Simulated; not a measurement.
Timings for Al3AsN2: PBE, HSE06 and more

The system is a crystal of composition Al3AsN2. A run at the HSE06 level (6 atoms, 6×6×2 k mesh) needed 26 s, on 4 threads of an Arm Neoverse V1.

Cell: 6 atoms, space group P3m1, edges of 3.332, 3.332 and 8.572 Å, angles of 90°, 90° and 120°, 13.73 Å³ per atom. Single points with forces and stress, run with an electronic-structure code. Settings: no spin polarisation.

Method  Basis        k mesh   Gap (eV)  Pressure (GPa)  Largest force (eV/Å)  Wall time  Hardware                    Notes
PBE     PAW, 420 eV  6×6×2    none      3.5             0.253                 1.1 s      4 threads, Arm Neoverse V1
r²SCAN  PAW, 500 eV  12×12×4  none      0.0             0.005                 8.8 s      4 threads, Arm Neoverse V2  also bands on a path and fields on a grid
HSE06   PAW, 420 eV  6×6×2    none      −0.4            0.330                 26 s       4 threads, Arm Neoverse V1

On like hardware and at like settings, HSE06 took about 24 times as long as PBE. No ratio to PBE is drawn for r²SCAN, since the runs differ in hardware and settings.

Starting cell: 6 atoms, space group P3m1, edges of 3.312, 3.312 and 8.776 Å, angles of 90°, 90° and 120°, 13.89 Å³ per atom. Relaxation of cell and atoms, run with an electronic-structure code. Settings: plane waves to 500 eV with PAW; a 12×12×4 k mesh; no spin polarisation. r²SCAN took 67 s on 4 threads of an Arm Neoverse V2. Result: relaxed volume 13.73 Å³/atom, no gap.

The HSE06 run was launched with:
    dft run input.yaml --threads 4 --pin off --max-ram 4608MiB --backend cpu --events-out ev --progress --plain --runs-dir out

Each time is the wall time of a single run on a shared host, where other jobs can slow it. The program was a development build of December 2026, and later builds may differ in speed. The results hold for the settings shown, and need not be converged.
